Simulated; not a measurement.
# C2H5B3: results and run times by method

C2H5B3 has 10 atoms, and is taken here with a charge of +1 and with spin multiplicity 2. A run at the PBE-QIDH/def2-TZVP level (185 basis functions) needed 41 s, on 2 threads of an Arm Neoverse N1, building on an earlier run.

Neighbour distances: B–C 1.55 Å, B–B 1.84 Å, C–H 1.08 Å, B–H 1.20 Å. Single points, run with an electronic-structure code. Settings: def2-TZVP (185 functions); unrestricted; no search from other starts; started from an earlier run. Hardware for each run: 2 threads of an Arm Neoverse N1.

| Method | Energy (hartree) | Wall time | Notes |
| --- | --- | --- | --- |
| PBE-D4 | −153.19293 | 16 s |  |
| r²SCAN-D4 | −153.32553 | 31 s |  |
| HF | −152.37073 | 9.5 s |  |
| B3LYP-D4 | −153.43749 | 22 s |  |
| HSE06-D4 | −153.21250 | 22 s |  |
| PBE0-D4 | −153.22343 | 21 s |  |
| PBE-QIDH | −153.18221 | 41 s | 5 frozen orbitals |

No ratio to PBE-D4 is drawn for the higher levels, because of a start from an earlier run.

The PBE-QIDH run was launched with `dft run in.yaml --threads 2 --pin off --events-out ev --progress --plain --max-ram 4352MiB`.

Each time is the wall time of a single run on a host shared with other jobs, which makes it rough. The program was a development build of December 2026, and later builds may differ in speed. The results hold for the settings shown, and need not be converged.
